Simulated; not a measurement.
InCl: results and run times by method

InCl has 2 atoms, and is taken here with a charge of −1 and with spin multiplicity 2. A run at the CCSD(T)/def2-TZVPP level (92 basis functions) needed 14 s, on 1 thread of an Arm Neoverse V1. Every run below took under a minute.

Neighbour distances: In–Cl 2.58 Å. Single points, run with an electronic-structure code. Settings: def2-TZVPP (92 functions); unrestricted; core potential. Each one ran with 1 thread of an Arm Neoverse V1.

Method   Energy (hartree)  Correlation energy (hartree)  Wall time  Notes
BLYP     −650.40170        –                             5.1 s
PBE      −650.25699        –                             3.3 s
r²SCAN   −650.48235        –                             9.6 s
HF       −648.81077        –                             5.1 s
B3LYP    −650.52955        –                             4.5 s
PBE0-D4  −650.29129        –                             4.8 s
ωB97M-V  −650.36411        –                             14 s
B2PLYP   −650.09800        –                             6.0 s      9 frozen orbitals
MP2      −649.26909        −0.45831                      3.3 s      9 frozen orbitals
RPA@PBE  −649.46897        −0.68769                      7.5 s      9 frozen orbitals
CCSD(T)  −649.29694        −0.48616                      14 s       9 frozen orbitals

No ratio to PBE is drawn for the higher levels, because of different settings or searches for a lower state. MP2 gives 94 % of the correlation energy of CCSD(T).

The CCSD(T) run was launched with:
    dft run job.yaml --threads 1 --pin off --max-ram 3480MiB --events-out events.jsonl --progress --plain --runs-dir runs

Each time is the wall time of a single run on a host shared with other jobs, which makes it rough. The program was a development build of December 2026, and later builds may differ in speed. Unless noted, its times include a search for a lower state from other starts. The results hold for the settings shown, and need not be converged.
